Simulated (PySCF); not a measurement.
# Timings for ReF4: M06-L, PBE0 and more

ReF4 has 5 atoms, and is taken here with a charge of +1 and with spin multiplicity 1. A run at the PBE0 level (88 basis functions) finished in 2.9 s in PySCF, on 2 threads of an Arm Neoverse V2, building on an earlier run. Every run below took under ten seconds.

Neighbour distances: Re–F 1.80 Å. Single points with forces, run with PySCF 2.14.0. Settings: Re def2-SVP with ECP60, F def2-SVP (88 functions); density fitting; started from an earlier run. Each run used 2 threads of an Arm Neoverse V2.

| Method | Energy (hartree) | HOMO–LUMO gap (eV) | Wall time |
| --- | --- | --- | --- |
| M06-L | −477.06602 | 0.95 | 3.9 s |
| PBE0 | −476.66313 | 3.11 | 2.9 s |
| TPSSh | −477.04655 | 1.76 | 3.9 s |
| ωB97X | −476.97882 | 8.02 | 3.7 s |

No ratio to M06-L is drawn for PBE0, TPSSh or ωB97X, because of a start from an earlier run.

The PBE0 run was launched with `OMP_NUM_THREADS=2 python run.py`.

Times are wall-clock times, each measured once on a shared host, where other jobs can slow it. Results belong to these settings; their convergence is not shown here.
